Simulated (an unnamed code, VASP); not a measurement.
# What PBE and HSE06 cost for In3BiP2

The system is a crystal of composition In3BiP2. A run at the HSE06 level (6 atoms, 6×6×2 k mesh) took 92 s in the unnamed code, on 4 threads of an Arm Neoverse V1.

Cell: 6 atoms, space group P3m1, edges of 4.361, 4.361 and 10.796 Å, angles of 90°, 90° and 120°, 29.64 Å³ per atom. Single points with forces and stress, computed with the unnamed code. Settings: a 6×6×2 k mesh; no spin polarisation.

| Method | Basis | Gap (eV) | Pressure (GPa) | Largest force (eV/Å) | Wall time | Hardware | Notes |
| --- | --- | --- | --- | --- | --- | --- | --- |
| PBE | PAW, 420 eV | 0.08 | 1.6 | 0.134 | 2.9 s | 4 threads, Arm Neoverse V1 |  |
| r²SCAN | PAW, 500 eV | none | 0.0 | 0.004 | 11 s | 2 threads, Arm Neoverse V1 |  |
| HSE06 | PAW, 420 eV | none | −0.3 | 0.092 | 92 s | 4 threads, Arm Neoverse V1 | also fields on a grid |
| HSE06 | PAW, 420 eV | none | −0.3 | 0.092 | 59 s | 1 × NVIDIA H100 + 2 threads, AMD EPYC 7R13 (Zen 3) | also bands on a path |

No ratio to PBE is drawn for r²SCAN, HSE06 (CPU) or HSE06 (GPU), since the runs differ in hardware or settings.

Starting cell: 6 atoms, space group P3m1, edges of 4.405, 4.405 and 10.927 Å, angles of 90°, 90° and 120°, 30.60 Å³ per atom. Relaxation of cell and atoms, run with VASP 6.6.1. Settings: plane waves to 600 eV with PAW (Bi_d, In_d, P); a 6×6×2 k mesh; no spin polarisation; r²SCAN. Result: relaxed volume 29.62 Å³/atom, no gap.

The HSE06 (CPU) run was launched with `dft run input.yaml --threads 4 --pin off --max-ram 4608MiB --backend cpu --events-out ev --progress --plain --runs-dir out`.

Times are wall-clock times, each measured once on a shared host, where other jobs can slow it. Other jobs may have used the GPU too. The unnamed code was a development build of December 2026, and later builds may differ in speed. Gaps are read on the k mesh, which can miss the band edges. The results hold for the settings shown, and need not be converged.
